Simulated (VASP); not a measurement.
# Timings for Co4: PBE and r²SCAN

The system is an interface cell of composition Co4. A run at the r²SCAN level (4 atoms, 21×21×10 k mesh) took 36 min in VASP, with 1 MPI rank on an Intel Xeon (Emerald Rapids).

Cell: 4 atoms, edges of 2.476, 2.476 and 8.059 Å, angles of 90°, 90° and 120°. Single point with forces, stress and populations, run with VASP 6.6.1. Settings: plane waves to 580 eV with PAW (Co); a 21×21×10 k mesh; spin-polarised. r²SCAN took 36 min with 1 MPI rank on an Intel Xeon (Emerald Rapids). Result: no gap, net moment 7.05 μB.

The time of r²SCAN includes a first step with PBE, which took 7.4 min.

Another structure of this composition: 4 atoms, edges of 2.495, 2.495 and 8.053 Å, angles of 90°, 90° and 120°. Single point with forces, stress and populations, run with VASP 6.6.1. Settings: plane waves to 520 eV with PAW (Co); a 21×21×10 k mesh; spin-polarised. PBE took 9.8 min with 1 MPI rank on an AMD EPYC (Zen 5). Result: no gap, net moment 6.56 μB.

Each step of the r²SCAN run was launched with `mpirun -np 1 vasp_std > vasp.out`.

Times are wall-clock times, each measured once on a shared host, where other jobs can slow it. Results belong to these settings; their convergence is not shown here.
